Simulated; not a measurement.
# C4H5FO3Si: results and run times by method

C4H5FO3Si (SMILES O=C1CC(=O)O[SiH](F)C1) has 14 atoms, and is taken here as neutral and with spin multiplicity 1. A run at the CCSD(T)/def2-SVP level (155 basis functions) took 48 s, on 4 threads of an Arm Neoverse V2.

Neighbour distances include: Si–F 1.62 Å, Si–O 1.68 Å, Si–C 1.87 Å, C–O 1.19 to 1.36 Å. Single points, computed with an electronic-structure code. Each run used 4 threads of an Arm Neoverse V2.
- MP2 (def2-TZVPP, 360 functions; 13 frozen orbitals): 9.6 s; energy −769.37695 hartree, correlation energy −1.68175 hartree
- CCSD(T) (def2-SVP, 155 functions; 13 frozen orbitals): 48 s; energy −768.42636 hartree, correlation energy −1.42116 hartree

No ratio is drawn from the two times, since the runs differ in settings.

Another geometry was used too. Neighbour distances include: Si–F 1.60 Å, Si–O 1.63 Å, Si–C 1.90 Å, C–O 1.19 to 1.34 Å. Single point, computed with an electronic-structure code. Settings: def2-SVP (155 functions); no search from other starts. r²SCAN-D4 took 1.9 s on 4 threads of an Arm Neoverse V2. Result: energy −769.84308 hartree.

The CCSD(T)/def2-SVP run was launched with `dft run input.yaml --threads 4 --pin off --max-ram 7830MiB --events-out events.jsonl --progress --plain --runs-dir runs`.

Times are wall-clock times, each measured once on a host shared with other jobs, which makes it rough. The times of the program are those of a development build of December 2026. Unless noted, its times include a search for a lower state from other starts. The results hold for the settings shown, and need not be converged.
